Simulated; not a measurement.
# C3H11Si2 at 2 levels of theory: results, times and hardware

C3H11Si2 has 16 atoms, and is taken here with a charge of +1 and with spin multiplicity 1. A run at the r²SCAN-D4/def2-SVP level (133 basis functions) finished in 2.8 s, on 2 threads of an Arm Neoverse V2.

Neighbour distances: Si–C 1.89 to 1.90 Å, C–C 1.54 Å, Si–H 1.45 to 1.70 Å, C–H 1.09 Å. Single points, computed with an electronic-structure code. Hardware for each run: 2 threads of an Arm Neoverse V2.
- r²SCAN-D4 (def2-SVP, 133 functions; no search from other starts): 2.8 s; energy −699.23737 hartree
- HF (STO-3G, 44 functions): 0.20 s; energy −689.67201 hartree

No cost ratio is given, since the runs differ in settings.

The r²SCAN-D4/def2-SVP run was launched with `dft run input.yaml --threads 2 --pin off --max-ram 4350MiB --events-out events.jsonl --progress --plain --runs-dir runs`.

Each time is the wall time of a single run on a shared host, where other jobs can slow it. The times of the program are those of a development build of December 2026. Unless noted, its times include a search for a lower state from other starts. The results hold for the settings shown, and need not be converged.
